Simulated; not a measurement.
# How long does CCSD(T) take for C2NaO?

C2NaO has 4 atoms, and is taken here with a charge of −1 and with spin multiplicity 1. A run at the CCSD(T)/def2-TZVPPD level (149 basis functions) finished in 48 s, on 2 threads of an Arm Neoverse V1. Every run below took under a minute.

Neighbour distances: Na–C 2.19 to 2.89 Å, C–O 1.22 Å, C–C 1.29 Å. The geometry need not be a minimum. Single points, computed with an electronic-structure code. Settings: def2-TZVPPD (149 functions). Each one ran with 2 threads of an Arm Neoverse V1.
- PBE-D4: 7.5 s; energy −313.45551 hartree
- r²SCAN-D4: 16 s; energy −313.62109 hartree
- B3LYP-D4: 5.5 s; energy −313.75220 hartree
- PBE0-D4: 4.7 s; energy −313.45177 hartree, HOMO–LUMO gap 1.29 eV
- ωB97M-V: 11 s; energy −313.66494 hartree
- CCSD(T) (4 frozen orbitals): 48 s; energy −313.17771 hartree, correlation energy −0.77040 hartree

With matching settings and hardware, r²SCAN-D4 took about 2.1 times as long as PBE-D4, ωB97M-V about 1.4 times and CCSD(T) about 6.3 times. The highest filled level lies above zero in at least one run, where the extra charge is then held only by the finite basis.

The CCSD(T) run was launched with `dft run in.yaml --threads 2 --pin off --events-out ev --progress --plain --max-ram 4352MiB`.

Times are wall-clock times, each measured once on a shared host, where other jobs can slow it. The times of the program are those of a development build of December 2026. Unless noted, its times include a search for a lower state from other starts. The results hold for the settings shown, and need not be converged.
